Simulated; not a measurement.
# Timings for Si3H3ClF: HF and r²SCAN

Si3H3ClF has 8 atoms, and is taken here with a charge of +1 and with spin multiplicity 1. A run at the r²SCAN-D4/def2-SVP level (101 basis functions) needed 1.0 s, on 2 threads of an Intel Xeon 6975P-C (Granite Rapids). Every run below took under ten seconds.

Neighbour distances: Si–Cl 1.99 Å, Si–Si 2.32 to 2.34 Å, Si–F 1.60 Å, Si–H 1.47 to 1.51 Å. Single points, computed with an electronic-structure code. Hardware for each run: 2 threads of an Intel Xeon 6975P-C (Granite Rapids).
- r²SCAN-D4 (def2-SVP, 101 functions; no search from other starts): 1.0 s; energy −1429.40004 hartree, HOMO–LUMO gap 2.05 eV
- HF (STO-3G, 44 functions): 0.16 s; energy −1410.96143 hartree

No cost ratio is given, since the runs differ in settings.

The r²SCAN-D4/def2-SVP run was launched with `dft run input.yaml --threads 2 --pin off --max-ram 4350MiB --events-out events.jsonl --progress --plain --runs-dir runs`.

Times are wall-clock times, each measured once on a shared host, where other jobs can slow it. The times of the program are those of a development build of December 2026. Unless noted, its times include a search for a lower state from other starts. The results hold for the settings shown, and need not be converged.
